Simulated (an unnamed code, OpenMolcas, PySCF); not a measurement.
# The cost of calculations on C4H4Si

C4H4Si has 9 atoms, and is taken here as neutral and with spin multiplicity 1. A run at the CCSD(T)/def2-TZVPP level (222 basis functions) needed 3.7 s in the unnamed code, on one NVIDIA H100 GPU and 2 threads of an AMD EPYC 7R13 (Zen 3), building on an earlier run.

Neighbour distances: Si–C 1.83 Å, C–C 1.22 Å, Si–H 1.49 Å, C–H 1.08 Å. Single points, computed with the unnamed code.

| Method | Basis | Energy (hartree) | Correlation energy (hartree) | HOMO–LUMO gap (eV) | Wall time | Hardware | Notes |
| --- | --- | --- | --- | --- | --- | --- | --- |
| LDA | def2-TZVP (185 functions) | −441.64599 | – | 5.46 | 1.0 s | 2 threads, AMD EPYC 7R13 (Zen 3) | no search from other starts; started from an earlier run |
| PBE-D4 | def2-TZVP (185 functions) | −443.91007 | – | 5.54 | 1.5 s | 2 threads, AMD EPYC 7R13 (Zen 3) | no search from other starts; started from an earlier run |
| r²SCAN-D4 | def2-TZVP (185 functions) | −444.14001 | – | 6.01 | 2.7 s | 2 threads, AMD EPYC 7R13 (Zen 3) | no search from other starts; started from an earlier run |
| HF | def2-TZVP (185 functions) | −442.69204 | – | 13.99 | 1.1 s | 2 threads, AMD EPYC 7R13 (Zen 3) | no search from other starts; started from an earlier run |
| HSE06-D4 | def2-TZVP (185 functions) | −443.93009 | – | 6.90 | 2.3 s | 2 threads, AMD EPYC 7R13 (Zen 3) | no search from other starts; started from an earlier run |
| r²SCAN0-D4 | def2-TZVP (185 functions) | −444.11403 | – | 7.98 | 3.1 s | 2 threads, AMD EPYC 7R13 (Zen 3) | no search from other starts; started from an earlier run |
| ωB97X-V | def2-TZVP (185 functions) | −444.16737 | – | 12.24 | 5.5 s | 2 threads, AMD EPYC 7R13 (Zen 3) | no search from other starts; started from an earlier run |
| PBE0-DH | def2-mTZVP (110 functions) | −443.88157 | – | – | 2.6 s | 2 threads, AMD EPYC 7R13 (Zen 3) | 9 frozen orbitals; unrestricted |
| MP2 | def2-TZVP (185 functions) | −443.39819 | −0.70614 | – | 2.0 s | 2 threads, AMD EPYC 7R13 (Zen 3) | 9 frozen orbitals; no search from other starts; started from an earlier run |
| RPA@PBE | def2-TZVP (185 functions) | −443.80057 | −1.15895 | – | 3.1 s | 2 threads, AMD EPYC 7R13 (Zen 3) | 9 frozen orbitals; no search from other starts; started from an earlier run |
| CCSD(T) | def2-TZVPP (222 functions) | −443.47969 | −0.78659 | – | 3.7 s | 1 × NVIDIA H100 + 2 threads, AMD EPYC 7R13 (Zen 3) | 9 frozen orbitals; no search from other starts; started from an earlier run |

No ratio to PBE-D4/def2-TZVP is drawn for the higher levels, because of different hardware or settings or a start from an earlier run.

Another geometry was used too. Neighbour distances: Si–C 1.82 Å, C–C 1.21 Å, Si–H 1.48 Å, C–H 1.07 Å. Single points, computed with PySCF 2.14.0. Settings: cc-pVDZ (94 functions). Each run used 1 thread of an Intel Xeon at 2.7 GHz.

| Method | Energy (hartree) | Correlation energy (hartree) | HOMO–LUMO gap (eV) | Dipole (D) | Notes |
| --- | --- | --- | --- | --- | --- |
| PBE | −443.83121 | – | 5.74 | 0.53 |  |
| r²SCAN | −444.06871 | – | 6.20 | 0.58 |  |
| B3LYP | −444.21647 | – | 7.49 | 0.54 |  |
| B2PLYP | −443.90544 | – | – | – | 9 frozen orbitals |
| CCSD(T) | −443.28587 | −0.65758 | – | – | 9 frozen orbitals |

The geometry is the same as just above. Single points, computed with OpenMolcas 26.06. Settings: cc-pVDZ (94 functions). Each one ran with 1 thread of an Intel Xeon 6975P-C (Granite Rapids).

| Method | Energy (hartree) | Correlation energy (hartree) | HOMO–LUMO gap (eV) | Dipole (D) | Notes |
| --- | --- | --- | --- | --- | --- |
| PBE | −443.83121 | – | 5.74 | 0.53 | also forces |
| r²SCAN | −444.06872 | – | 6.20 | 0.58 | also forces |
| HF | −442.62829 | – | 14.33 | 0.68 | also forces |
| B3LYP | −444.21647 | – | 7.49 | 0.54 | also forces |
| B2PLYP | −443.90544 | – | – | – | 9 frozen orbitals |
| MP2 | −443.21948 | −0.59119 | – | – | 9 frozen orbitals |
| CCSD(T) | −443.28587 | −0.65758 | – | – | 9 frozen orbitals |

MP2 gives 90 % of the correlation energy of CCSD(T).

Neighbour distances at the start: Si–C 1.84 Å, C–C 1.23 Å, Si–H 1.50 Å, C–H 1.08 Å. Geometry optimisations, run with the unnamed code. Settings: def2-SVP (94 functions).

| Method | Energy (hartree) | Correlation energy (hartree) | Dipole (D) | Wall time | Hardware |
| --- | --- | --- | --- | --- | --- |
| PBE-D4 | −443.63357 | – | 0.60 | 16 s | 1 thread, Arm Neoverse V2 |
| PBE0-D4 | −443.67196 | – | 0.61 | 23 s | 1 thread, Arm Neoverse V2 |
| MP2 | −443.00586 | −0.59609 | – | 12 s | 1 thread, Intel Xeon 6975P-C (Granite Rapids) |

No ratio to PBE-D4 is drawn for PBE0-D4 or MP2, because of different hardware or possibly different numbers of steps.

The CCSD(T)/def2-TZVPP run was launched with `dft run in.yaml --threads 2 --pin off --events-out ev --progress --plain --max-ram 22528MiB --backend cuda --devices 0, --max-vram 18GiB`.

Each time is the wall time of a single run on a host shared with other jobs, which makes it rough. Other jobs may have used the GPU too. The unnamed code was a development build of December 2026, and later builds may differ in speed. Unless noted, its times include a search for a lower state from other starts. The results hold for the settings shown, and need not be converged.
